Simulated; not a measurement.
# How long does r²SCAN take for CH2AlClF?

CH2AlClF (SMILES [CH][AlH-]([F])[Cl]) has 6 atoms, and is taken here with a charge of −1 and with spin multiplicity 1. A run at the r²SCAN-D4/def2-SVPD level (110 basis functions) needed 2.2 s, on 2 threads of an Intel Xeon Platinum 8259CL (Cascade Lake). Every run below took under ten seconds.

Neighbour distances include: Al–Cl 2.13 Å, Al–F 1.70 Å, Al–C 1.96 Å, Al–H 1.58 Å. Single points, computed with an electronic-structure code. Hardware for each run: 2 threads of an Intel Xeon Platinum 8259CL (Cascade Lake).

| Method | Basis | Energy (hartree) | HOMO–LUMO gap (eV) | Wall time | Notes |
| --- | --- | --- | --- | --- | --- |
| r²SCAN-D4 | def2-SVPD (110 functions) | −841.39694 | 0.38 | 2.2 s | no search from other starts |
| HF | STO-3G (30 functions) | −830.06992 | – | 0.22 s |  |

No cost ratio is given, since the runs differ in settings.

The r²SCAN-D4/def2-SVPD run was launched with `dft run input.yaml --threads 2 --pin off --max-ram 4350MiB --events-out events.jsonl --progress --plain --runs-dir runs`.

Each time is the wall time of a single run on a host shared with other jobs, which makes it rough. The program was a development build of December 2026, and later builds may differ in speed. Unless noted, its times include a search for a lower state from other starts. Results belong to these settings; their convergence is not shown here.
